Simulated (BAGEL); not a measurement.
# Timings for Si2H4SCl: HF, B3LYP and more

Si2H4SCl has 8 atoms, and is taken here with a charge of +1 and with spin multiplicity 1. A run at the B3LYP/6-31G* level (80 basis functions) finished in 9.9 s in BAGEL, on 1 thread of an Arm Neoverse V1.

Neighbour distances: Si–Cl 2.05 Å, Si–S 2.12 to 2.14 Å, Si–H 1.48 to 1.49 Å. Single points, computed with BAGEL 1.2.2. Settings: 6-31G* (80 functions); density fitting with qzvpp-jkfit. Each run used 1 thread of an Arm Neoverse V1.
- HF: 2.3 s; energy −1436.90820 hartree, HOMO–LUMO gap 9.04 eV
- B3LYP: 9.9 s; energy −1439.51321 hartree, HOMO–LUMO gap 2.67 eV
- PBE0: 9.9 s; energy −1438.90716 hartree, HOMO–LUMO gap 3.08 eV

No ratio to HF is drawn for B3LYP or PBE0, because of a very short run.

The B3LYP run was launched with `BAGEL_NUM_THREADS=1 BAGEL dft.json > dft.out`.

Times are wall-clock times, each measured once on a shared host, where other jobs can slow it. Results belong to these settings; their convergence is not shown here.
